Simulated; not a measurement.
# What PBE and HSE06 cost for RbMgF3

The system is a crystal of composition RbMgF3. A run at the HSE06 level (5 atoms, 4×4×4 k mesh) finished in 13 s, on 4 threads of an Arm Neoverse N1.

Cell: 5 atoms, space group Pm-3m, edges of 4.059 Å, angles of 90°, 13.38 Å³ per atom. Single points with forces and stress, computed with an electronic-structure code. Settings: no spin polarisation.

| Method | Basis | k mesh | Gap (eV) | Pressure (GPa) | Wall time | Hardware | Notes |
| --- | --- | --- | --- | --- | --- | --- | --- |
| PBE | PAW, 420 eV | 4×4×4 | 7.35 | 3.8 | 0.55 s | 4 threads, Arm Neoverse V2 |  |
| PBEsol | PAW, 420 eV | 4×4×4 | 7.15 | 0.1 | 0.85 s | 4 threads, Arm Neoverse N1 |  |
| r²SCAN | PAW, 500 eV | 6×6×6 | 8.32 | 0.0 | 2.6 s | 2 threads, Arm Neoverse V2 | also bands on a path |
| HSE06 | PAW, 420 eV | 4×4×4 | 9.61 | 1.3 | 13 s | 4 threads, Arm Neoverse N1 |  |
| PBE0 | PAW, 420 eV | 4×4×4 | 10.37 | 1.1 | 16 s | 4 threads, Arm Neoverse V1 | also bands on a path and fields on a grid |

No ratio to PBE is drawn for r²SCAN, HSE06 or PBE0, since the runs differ in hardware or settings. The gap is 2.26 eV wider with HSE06 than with PBE.

Starting cell: 5 atoms, space group Pm-3m, edges of 4.130 Å, angles of 90°, 14.09 Å³ per atom. Relaxations of cell and atoms, computed with an electronic-structure code. Settings: a 6×6×6 k mesh; no spin polarisation. Hardware for each run: 4 threads of an Arm Neoverse V1.

| Method | Basis | Relaxed volume (Å³/atom) | Gap (eV) | Wall time | Notes |
| --- | --- | --- | --- | --- | --- |
| LDA | PAW, 420 eV | 12.62 | 7.50 | 4.5 s | also fields on a grid |
| r²SCAN | PAW, 500 eV | 13.38 | 8.32 | 6.0 s |  |

No ratio is drawn from the two times, since the runs differ in settings.

The HSE06 run was launched with `dft run input.yaml --threads 4 --pin off --max-ram 4608MiB --backend cpu --events-out ev --progress --plain --runs-dir out`.

Times are wall-clock times, each measured once on a host shared with other jobs, which makes it rough. The program was a development build of December 2026, and later builds may differ in speed. Gaps are read on the k mesh, which can miss the band edges. Results belong to these settings; their convergence is not shown here.
